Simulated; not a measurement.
# AgCu4 at 8 levels of theory: results, times and hardware

AgCu4 has 5 atoms, and is taken here with a charge of −1 and with spin multiplicity 1. A run at the CCSD(T)/def2-SVPD level (170 basis functions) took 2.5 min, on 4 threads of an Arm Neoverse V1, building on an earlier run. Every run below took under five minutes.

Neighbour distances: Ag–Cu 2.50 to 2.68 Å, Cu–Cu 2.33 to 2.42 Å. Single points, computed with an electronic-structure code. Settings: no search from other starts; core potential; started from an earlier run. Hardware for each run: 4 threads of an Arm Neoverse V1.

| Method | Basis | Energy (hartree) | Correlation energy (hartree) | HOMO–LUMO gap (eV) | Wall time | Notes |
| --- | --- | --- | --- | --- | --- | --- |
| LDA | def2-TZVPD (232 functions) | −6698.00832 | – | 0.67 | 3.0 s |  |
| PBE-D4 | def2-TZVPD (232 functions) | −6708.31852 | – | 0.65 | 6.5 s | also forces |
| r²SCAN-D4 | def2-TZVPD (232 functions) | −6709.24593 | – | 0.83 | 14 s |  |
| PBE0-D4 | def2-TZVPD (232 functions) | −6708.24263 | – | 1.82 | 12 s |  |
| r²SCAN0-D4 | def2-TZVPD (232 functions) | −6708.96018 | – | 1.95 | 20 s |  |
| ωB97X-V | def2-TZVPD (232 functions) | −6708.50478 | – | 4.85 | 26 s |  |
| MP2 | def2-TZVPD (232 functions) | −6704.16913 | −2.31294 | – | 12 s | 36 frozen orbitals |
| CCSD(T) | def2-SVPD (170 functions) | −6702.54795 | −1.62968 | – | 2.5 min | 36 frozen orbitals |

No ratio to PBE-D4/def2-TZVPD is drawn for the higher levels, since the runs differ in settings.

The CCSD(T)/def2-SVPD run was launched with `dft run in.yaml --threads 4 --pin off --events-out ev --progress --plain --max-ram 4787MiB`.

Times are wall-clock times, each measured once on a shared host, where other jobs can slow it. The times of the program are those of a development build of December 2026. The results hold for the settings shown, and need not be converged.
